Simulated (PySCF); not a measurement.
C5H10O2SSi at 2 levels of theory: results, times and hardware

C5H10O2SSi (SMILES COC1S[SiH2]C(C)C1=O) has 19 atoms, and is taken here as neutral and with spin multiplicity 1. A run at the PBE0/def2-SVP level (184 basis functions) took 14 s in PySCF, on 1 thread of an AMD EPYC 7B13 (Zen 3). Every run below took under a minute.

Neighbour distances include: Si–S 2.14 Å, C–S 1.88 Å, Si–C 1.91 Å, C–O 1.20 to 1.42 Å. Single points, computed with PySCF 2.14.0 (with in-house routines). Settings: density fitting. Each run used 1 thread of an AMD EPYC 7B13 (Zen 3).

Method   Basis                     Energy (hartree)  HOMO–LUMO gap (eV)  Dipole (D)  Wall time  Notes
LC-ωPBE  6-31+G* (190 functions)   −1034.23474       10.58               3.22        20 s       continuum solvent, cyclohexane
PBE0     def2-SVP (184 functions)  −1033.57535       5.87                3.26        14 s       continuum solvent, acetonitrile

No ratio is drawn from the two times, since the runs differ in settings.

Times are wall-clock times, each measured once on a host shared with other jobs, which makes it rough. The results hold for the settings shown, and need not be converged.
